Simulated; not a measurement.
How long does HSE06 take for Ga26BAs27?

The system is a supercell of composition Ga26BAs27. A run at the HSE06 level (54 atoms, 1×1×1 shifted k mesh) needed 61 s, on one NVIDIA H100 GPU and 2 threads of an AMD EPYC 7R13 (Zen 3), building on an earlier run. Every run below took under five minutes.

Cell: 54 atoms, edges of 12.017 Å, angles of 60°, 22.72 Å³ per atom. Single points with forces, computed with an electronic-structure code. Settings: no spin polarisation. Each run used one NVIDIA H100 GPU and 2 threads of an AMD EPYC 7R13 (Zen 3).

Method  Basis                         k mesh         Gap (eV)  Largest force (eV/Å)  Wall time  Notes
PBE     PAW (an earlier set), 420 eV  2×2×2 shifted  1.01      0.011                 16 s       started from an earlier run; also populations and analysis of states
r²SCAN  PAW (an earlier set), 500 eV  2×2×2 shifted  1.35      0.184                 16 s
HSE06   PAW (an earlier set), 420 eV  1×1×1 shifted  –         0.142                 61 s       started from an earlier run; also populations and analysis of states

No ratio to PBE is drawn for r²SCAN or HSE06, since the runs differ in settings. At one k point in this cell, the results of HSE06 may be off.

Times are wall-clock times, each measured once on a shared host, where other jobs can slow it. Other jobs may have used the GPU too. The times of the program are those of a development build of December 2026. Gaps lie between the cell's highest filled and lowest empty level on the k mesh. The results hold for the settings shown, and need not be converged.
